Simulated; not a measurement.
# What PBE and r²SCAN cost for Ag2ZnSiTe4

The system is a crystal of composition Ag2ZnSiTe4. A run at the r²SCAN level (8 atoms, 6×6×6 k mesh) needed 85 s, on 2 threads of an Arm Neoverse V1. Every run below took under five minutes.

Cell: 8 atoms, space group I-42m, edges of 7.769 Å, angles of 133.9°, 133.9° and 67.3°, 29.98 Å³ per atom. Single points with forces, stress and bands on a path, computed with an electronic-structure code. Settings: a 6×6×6 k mesh; no spin polarisation. Each one ran with 2 threads of an Arm Neoverse V1.
- PBE (plane waves to 420 eV with PAW): 40 s; gap 0.13 eV, pressure 1.2 GPa, largest force 0.112 eV/Å
- r²SCAN (plane waves to 500 eV with PAW): 85 s; gap 0.48 eV, pressure 0.0 GPa, largest force 0.005 eV/Å

No cost ratio is given, since the runs differ in settings.

The r²SCAN run was launched with `dft run input.yaml --threads 2 --pin off --max-ram 3686MiB --backend cpu --events-out ev --progress --plain --runs-dir out`.

Each time is the wall time of a single run on a host shared with other jobs, which makes it rough. The times of the program are those of a development build of December 2026. Gaps are read on the k mesh, which can miss the band edges. Results belong to these settings; their convergence is not shown here.
